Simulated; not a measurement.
# Timings for InBH2Cl2: r²SCAN, CCSD(T) and more

InBH2Cl2 (SMILES [BH2][In]([Cl])[Cl]) has 6 atoms, and is taken here as neutral and with spin multiplicity 1. A run at the CCSD(T)/def2-SVP level (86 basis functions) finished in 20 s, on 1 thread of an AMD EPYC (Zen 3). Every run below took under a minute.

Neighbour distances: In–Cl 2.35 Å, In–B 2.24 Å, B–H 1.20 Å. Single points, computed with an electronic-structure code. Settings: core potential. Each run used 1 thread of an AMD EPYC (Zen 3).

| Method | Basis | Energy (hartree) | Correlation energy (hartree) | HOMO–LUMO gap (eV) | Dipole (D) | Wall time | Notes |
| --- | --- | --- | --- | --- | --- | --- | --- |
| PBE0 | def2-TZVPD (203 functions) | −1136.34944 | – | 4.96 | 4.12 | 32 s | also forces |
| MP2 | def2-TZVPP (193 functions) | −1134.92406 | −0.74674 | – | – | 18 s | 15 frozen orbitals |
| CCSD(T) | def2-SVP (86 functions) | −1134.30267 | −0.47519 | – | – | 20 s | 15 frozen orbitals |

No ratio to PBE0/def2-TZVPD is drawn for MP2/def2-TZVPP or CCSD(T)/def2-SVP, since the runs differ in settings.

Another geometry was used too. Neighbour distances: In–Cl 2.32 Å, In–B 2.27 Å, B–H 1.16 Å. Single point, run with an electronic-structure code. Settings: def2-SVP (86 functions); no search from other starts; core potential. r²SCAN-D4 took 5.4 s on 1 thread of an AMD EPYC (Zen 3). Result: energy −1136.32943 hartree.

The CCSD(T)/def2-SVP run was launched with `dft run input.yaml --threads 1 --pin off --max-ram 2610MiB --events-out events.jsonl --progress --plain --runs-dir runs`.

Each time is the wall time of a single run on a host shared with other jobs, which makes it rough. The times of the program are those of a development build of December 2026. Unless noted, its times include a search for a lower state from other starts. The results hold for the settings shown, and need not be converged.
